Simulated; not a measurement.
# Ge2O4: results and run times by method

Ge2O4 has 6 atoms, and is taken here with a charge of +1 and with spin multiplicity 4, which need not be its ground state. A run at the RPA@HF/STO-3G level (56 basis functions) took 1.2 s, on 4 threads of an Arm Neoverse V2. Every run below took under a minute.

Neighbour distances: Ge–O 1.80 to 2.01 Å, O–O 1.36 Å. Single point, computed with an electronic-structure code. Settings: STO-3G (56 functions); unrestricted; no search from other starts. RPA@HF (22 frozen orbitals) took 1.2 s on 4 threads of an Arm Neoverse V2. Result: energy −4398.80554 hartree, correlation energy −0.25027 hartree.

⟨S²⟩ of the unrestricted determinant reaches 4.30, against 3.75 for a pure spin state.

The starting geometry is the same as above. Geometry optimisation, computed with an electronic-structure code. Settings: def2-SVP (120 functions); unrestricted; no search from other starts. PBE-D4 took 42 s on 4 threads of an Arm Neoverse V2. Result: energy −4452.84661 hartree.

The RPA@HF/STO-3G run was launched with `dft run in.yaml --threads 4 --pin off --events-out ev --progress --plain --max-ram 4787MiB`.

Each time is the wall time of a single run on a host shared with other jobs, which makes it rough. The times of the program are those of a development build of December 2026. Results belong to these settings; their convergence is not shown here.
